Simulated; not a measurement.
# How long does HSE06 take for KGa11N12?

The system is a supercell of composition KGa11N12 with a charge of −1 per cell. A run at the HSE06 level (24 atoms, 1×1×1 shifted k mesh) needed 7.2 s, on one NVIDIA H100 GPU and 4 threads of an AMD EPYC 7R13 (Zen 3). Every run below took under a minute.

Cell: 24 atoms, edges of 6.361, 6.361 and 9.542 Å, angles of 60°, 11.38 Å³ per atom. Single points with forces, populations and analysis of states, run with an electronic-structure code. Settings: a 1×1×1 shifted k mesh; spin-polarised; symmetry off.
- r²SCAN (plane waves to 500 eV with PAW): 19 s on 4 threads of an AMD EPYC 7R13 (Zen 3); gap 1.95 eV, largest force 0.179 eV/Å, net moment 1.00 μB
- HSE06 (plane waves to 420 eV with PAW): 7.2 s on one NVIDIA H100 GPU and 4 threads of an AMD EPYC 7R13 (Zen 3); gap 3.11 eV, largest force 0.181 eV/Å, net moment 1.00 μB

No ratio is drawn from the two times, since the runs differ in hardware and settings. At one k point in this cell, the results of HSE06 may be off.

The HSE06 run was launched with `dft run in.yaml --threads 4 --pin off --max-ram 42750MiB --runs-dir r --events-out ev --progress --plain --backend cuda --devices 0, --max-vram 37GiB`.

Times are wall-clock times, each measured once on a shared host, where other jobs can slow it. Other jobs may have used the GPU too. The times of the program are those of a development build of December 2026. With spin, its times can include a search for a lower state. Gaps lie between the cell's highest filled and lowest empty level on the k mesh. The 1×1×1 mesh is coarse, and a denser one would cost more. The results hold for the settings shown, and need not be converged.
